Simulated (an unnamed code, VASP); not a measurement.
The cost of calculations on Rb2TeO3

The system is a crystal of composition Rb2TeO3. A relaxation of cell and atoms at the r²SCAN+rVV10 level (6 atoms, 8×8×8 k mesh) finished in 6.7 min in the unnamed code, on 2 threads of an Intel Xeon at 2.5 GHz (Skylake/Cascade Lake).

Starting cell: 6 atoms, space group Immm, edges of 7.744 Å, angles of 151.4°, 148.5° and 43.1°, 19.32 Å³ per atom. Relaxation of cell and atoms, run with the unnamed code. Settings: plane waves to 500 eV with PAW; an 8×8×8 k mesh; no spin polarisation. r²SCAN+rVV10 took 6.7 min on 2 threads of an Intel Xeon at 2.5 GHz (Skylake/Cascade Lake). Result: relaxed volume 18.73 Å³/atom, no gap.

The cell is the same as at the start above. Single point with forces and stress, computed with VASP 6.6.1. Settings: plane waves to 600 eV with PAW (O, Rb_sv, Te); an 8×8×8 k mesh; no spin polarisation; PBEsol. Result: no gap, pressure 0.0 GPa, largest force 0.033 eV/Å.

The r²SCAN+rVV10 run was launched with:
    dft run input.yaml --threads 2 --pin off --max-ram 2211MiB --backend cpu --events-out ev --progress --plain --runs-dir out

Each time is the wall time of a single run on a shared host, where other jobs can slow it. The times of the unnamed code are those of a development build of December 2026. Results belong to these settings; their convergence is not shown here.
